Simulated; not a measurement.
# The cost of calculations on CHFOZn

CHFOZn has 5 atoms, and is taken here as neutral and with spin multiplicity 1. A run at the r²SCAN-D4/def2-SVP level (78 basis functions) took 3.9 s, on 1 thread of an Arm Neoverse N1. Every run below took under ten seconds.

Neighbour distances: Zn–C 2.24 Å, C–F 1.40 Å, C–O 1.19 Å, C–H 1.10 Å. Single points, computed with an electronic-structure code. Each one ran with 1 thread of an Arm Neoverse N1.

| Method | Basis | Energy (hartree) | Wall time | Notes |
| --- | --- | --- | --- | --- |
| r²SCAN-D4 | def2-SVP (78 functions) | −1992.59234 | 3.9 s | no search from other starts |
| HF | STO-3G (34 functions) | −1966.97279 | 1.9 s |  |

No cost ratio is given, since the runs differ in settings.

The r²SCAN-D4/def2-SVP run was launched with `dft run input.yaml --threads 1 --pin off --max-ram 2610MiB --events-out events.jsonl --progress --plain --runs-dir runs`.

Times are wall-clock times, each measured once on a host shared with other jobs, which makes it rough. The program was a development build of December 2026, and later builds may differ in speed. Unless noted, its times include a search for a lower state from other starts. Results belong to these settings; their convergence is not shown here.
